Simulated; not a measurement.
# InSiH3OF: results and run times by method

InSiH3OF (SMILES [OH][In][SiH2]F) has 7 atoms, and is taken here as neutral and with spin multiplicity 2. A run at the r²SCAN-D4/def2-SVP level (87 basis functions) finished in 1.3 s, on 2 threads of an Intel Xeon 6975P-C (Granite Rapids).

Neighbour distances include: In–Si 3.02 Å, In–O 1.96 Å, Si–F 1.64 Å, Si–H 1.46 to 1.47 Å. Single points, run with an electronic-structure code. Settings: unrestricted. Hardware for each run: 2 threads of an Intel Xeon 6975P-C (Granite Rapids).
- r²SCAN-D4 (def2-SVP, 87 functions; no search from other starts; core potential): 1.3 s; energy −656.24777 hartree
- HF (STO-3G, 49 functions): 0.78 s; energy −6142.01443 hartree

No cost ratio is given, since the runs differ in settings.

The r²SCAN-D4/def2-SVP run was launched with `dft run input.yaml --threads 2 --pin off --max-ram 4350MiB --events-out events.jsonl --progress --plain --runs-dir runs`.

Times are wall-clock times, each measured once on a shared host, where other jobs can slow it. The times of the program are those of a development build of December 2026. Unless noted, its times include a search for a lower state from other starts. The results hold for the settings shown, and need not be converged.
